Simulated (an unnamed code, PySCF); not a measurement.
# Timings for CHOS: PBE, CCSD(T) and more

CHOS (SMILES O=C=[SH+]) has 4 atoms, and is taken here with a charge of +1 and with spin multiplicity 1. A run at the CCSD(T)/def2-QZVPP level (207 basis functions) needed 25 s in the unnamed code, on 2 threads of an Arm Neoverse V1.

Neighbour distances: C–S 1.64 Å, C–O 1.12 Å, S–H 1.36 Å. Single points, run with the unnamed code. Each run used 2 threads of an Arm Neoverse V1.

| Method | Basis | Energy (hartree) | Correlation energy (hartree) | Wall time | Notes |
| --- | --- | --- | --- | --- | --- |
| LDA | def2-TZVPP | −509.59113 | – | 0.53 s |  |
| PBE-D4 | def2-TZVPP | −511.56075 | – | 0.82 s |  |
| r²SCAN-D4 | def2-TZVPP | −511.76218 | – | 1.9 s |  |
| B3LYP-D4 | def2-TZVPP | −511.86562 | – | 1.1 s |  |
| PBE0-D4 | def2-SVP (51 functions) | −511.30584 | – | 0.46 s |  |
| ωB97M-V | def2-TZVPP | −511.79512 | – | 3.2 s |  |
| B2PLYP | def2-TZVPP | −511.64548 | – | 1.6 s | 7 frozen orbitals |
| CCSD(T) | def2-TZVPP | −511.16615 | −0.57507 | 3.0 s | 7 frozen orbitals |
| CCSD(T) | def2-QZVPP (207 functions) | −511.21940 | −0.61218 | 25 s | 7 frozen orbitals |

With matching settings and hardware, ωB97M-V/def2-TZVPP took about 1.7 times as long as r²SCAN-D4/def2-TZVPP, B2PLYP/def2-TZVPP about 0.85 times and CCSD(T)/def2-TZVPP about 1.6 times. A ratio under one can come from fewer iterations or a quieter host. No ratio to r²SCAN-D4/def2-TZVPP is drawn for PBE0-D4/def2-SVP or CCSD(T)/def2-QZVPP, since the runs differ in settings.

Another geometry was used too. Neighbour distances: C–S 1.65 Å, C–O 1.12 Å, S–H 1.37 Å. Single points, computed with PySCF 2.14.0 (with in-house routines). Each one ran with 1 thread of an Arm Neoverse V1.

| Method | Basis | Energy (hartree) | Correlation energy (hartree) | HOMO–LUMO gap (eV) | Notes |
| --- | --- | --- | --- | --- | --- |
| HF | ma-def2-TZVP (117 functions) | −510.58993 | – | 14.09 | density fitting |
| M06-2X | def2-TZVP (105 functions) | −511.77914 | – | 9.25 | density fitting |
| MP2 | ma-def2-TZVP (117 functions) | −511.12047 | −0.53041 | – | 7 frozen orbitals |
| CCSD(T) | ma-def2-TZVP (117 functions) | −511.16127 | −0.57121 | – | 7 frozen orbitals |

No ratio to HF/ma-def2-TZVP is drawn for M06-2X/def2-TZVP, MP2/ma-def2-TZVP or CCSD(T)/ma-def2-TZVP, since the runs differ in settings. MP2/ma-def2-TZVP gives 93 % of the correlation energy of CCSD(T)/ma-def2-TZVP.

The CCSD(T)/def2-QZVPP run was launched with `dft run input.yaml --threads 2 --pin off --max-ram 5120MiB --backend cpu --events-out ev --progress --plain --runs-dir out`.

Times are wall-clock times, each measured once on a shared host, where other jobs can slow it. The unnamed code was a development build of December 2026, and later builds may differ in speed. Unless noted, its times include a search for a lower state from other starts. Results belong to these settings; their convergence is not shown here.
